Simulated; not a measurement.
# How long does CCSD(T) take for Si2HCl2?

Si2HCl2 (SMILES Cl[Si]=[SiH]Cl) has 5 atoms, and is taken here as neutral and with spin multiplicity 2. A run at the CCSD(T)/def2-SVP level (77 basis functions) took 7.5 s, on 1 thread of an Intel Xeon 6975P-C (Granite Rapids).

Neighbour distances: Si–Cl 2.06 to 2.13 Å, Si–Si 2.32 Å, Si–H 1.50 Å. Single points, computed with an electronic-structure code. Settings: unrestricted. Each one ran with 1 thread of an Intel Xeon 6975P-C (Granite Rapids).

| Method | Basis | Energy (hartree) | Correlation energy (hartree) | Dipole (D) | Wall time | Notes |
| --- | --- | --- | --- | --- | --- | --- |
| PBE0 | def2-TZVPD (187 functions) | −1499.51187 | – | 0.82 | 16 s | also forces |
| MP2 | def2-TZVPP (182 functions) | −1498.08895 | −0.57349 | – | 13 s | 20 frozen orbitals |
| CCSD(T) | def2-SVP (77 functions) | −1497.47453 | −0.48442 | – | 7.5 s | 20 frozen orbitals |

No ratio to PBE0/def2-TZVPD is drawn for MP2/def2-TZVPP or CCSD(T)/def2-SVP, since the runs differ in settings.

Another geometry was used too. Neighbour distances: Si–Cl 2.07 to 2.11 Å, Si–Si 2.22 Å, Si–H 1.48 Å. Single point, computed with an electronic-structure code. Settings: def2-SVP (77 functions); unrestricted; no search from other starts. r²SCAN-D4 took 4.2 s on 1 thread of an Intel Xeon 6975P-C (Granite Rapids). Result: energy −1499.41602 hartree.

The CCSD(T)/def2-SVP run was launched with `dft run input.yaml --threads 1 --pin off --max-ram 2610MiB --events-out events.jsonl --progress --plain --runs-dir runs`.

Each time is the wall time of a single run on a shared host, where other jobs can slow it. The times of the program are those of a development build of December 2026. Unless noted, its times include a search for a lower state from other starts. Results belong to these settings; their convergence is not shown here.
